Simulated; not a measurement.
# CH6AlBO: results and run times by method

CH6AlBO (SMILES CB[O][AlH2]) has 10 atoms, and is taken here as neutral and with spin multiplicity 1. A run at the CCSD(T)/def2-SVP level (90 basis functions) finished in 3.3 s, on 2 threads of an Arm Neoverse V1. Every run below took under ten seconds.

Neighbour distances include: Al–O 1.70 Å, B–O 1.34 Å, B–C 1.57 Å, Al–H 1.58 Å. Single points, run with an electronic-structure code. Each run used 2 threads of an Arm Neoverse V1.
- PBE0 (def2-TZVPD, 211 functions; also forces): 5.4 s; energy −384.08070 hartree, HOMO–LUMO gap 6.57 eV, dipole 0.76 D
- MP2 (def2-TZVPP, 219 functions; 8 frozen orbitals): 2.9 s; energy −383.58471 hartree, correlation energy −0.59268 hartree
- CCSD(T) (def2-SVP, 90 functions; 8 frozen orbitals): 3.3 s; energy −383.27690 hartree, correlation energy −0.53365 hartree

No ratio to PBE0/def2-TZVPD is drawn for MP2/def2-TZVPP or CCSD(T)/def2-SVP, since the runs differ in settings.

Another geometry was used too. Neighbour distances include: Al–O 1.66 Å, B–O 1.34 Å, B–C 1.58 Å, Al–H 1.53 Å. Single point, computed with an electronic-structure code. Settings: def2-SVP (90 functions); no search from other starts. r²SCAN-D4 took 1.3 s on 2 threads of an Arm Neoverse V1. Result: energy −384.00178 hartree.

The CCSD(T)/def2-SVP run was launched with `dft run input.yaml --threads 2 --pin off --max-ram 4350MiB --events-out events.jsonl --progress --plain --runs-dir runs`.

Each time is the wall time of a single run on a host shared with other jobs, which makes it rough. The times of the program are those of a development build of December 2026. Unless noted, its times include a search for a lower state from other starts. Results belong to these settings; their convergence is not shown here.
